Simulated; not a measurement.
# The cost of calculations on C6H8CuNSe

C6H8CuNSe has 17 atoms, and is taken here as neutral and with spin multiplicity 1. A run at the RPA@PBE/def2-SVP level (201 basis functions) took 11 s, on 4 threads of an Arm Neoverse V1, building on an earlier run. Every run below took under a minute.

Neighbour distances include: Cu–Se 2.24 Å, C–Se 1.99 Å, Cu–N 1.90 Å, C–N 1.36 Å. Single points, computed with an electronic-structure code. Settings: no search from other starts. Each one ran with 4 threads of an Arm Neoverse V1.

| Method | Basis | Energy (hartree) | Correlation energy (hartree) | HOMO–LUMO gap (eV) | Wall time | Notes |
| --- | --- | --- | --- | --- | --- | --- |
| PBE-D4 | def2-SVP (201 functions) | −4328.64315 | – | 1.03 | 4.1 s | started from an earlier run |
| r²SCAN-D4 | def2-TZVP (358 functions) | −4330.26428 | – | 1.31 | 18 s | started from an earlier run |
| HF | STO-3G (79 functions) | −4276.57704 | – | 6.15 | 2.9 s |  |
| PBE0-D4 | def2-SVP (201 functions) | −4328.74317 | – | 2.41 | 6.5 s | started from an earlier run |
| B2PLYP | def2-TZVP (358 functions) | −4329.50900 | – | – | 28 s | 25 frozen orbitals; started from an earlier run |
| MP2 | def2-SVP (201 functions) | −4325.91857 | −1.52409 | – | 7.0 s | 25 frozen orbitals; started from an earlier run |
| RPA@PBE | def2-SVP (201 functions) | −4326.55684 | −2.27275 | – | 11 s | 25 frozen orbitals; started from an earlier run |

No ratio to PBE-D4/def2-SVP is drawn for the higher levels, because of different settings or a start from an earlier run.

The RPA@PBE/def2-SVP run was launched with `dft run in.yaml --threads 4 --pin off --events-out ev --progress --plain --max-ram 4787MiB`.

Each time is the wall time of a single run on a shared host, where other jobs can slow it. The times of the program are those of a development build of December 2026. The results hold for the settings shown, and need not be converged.
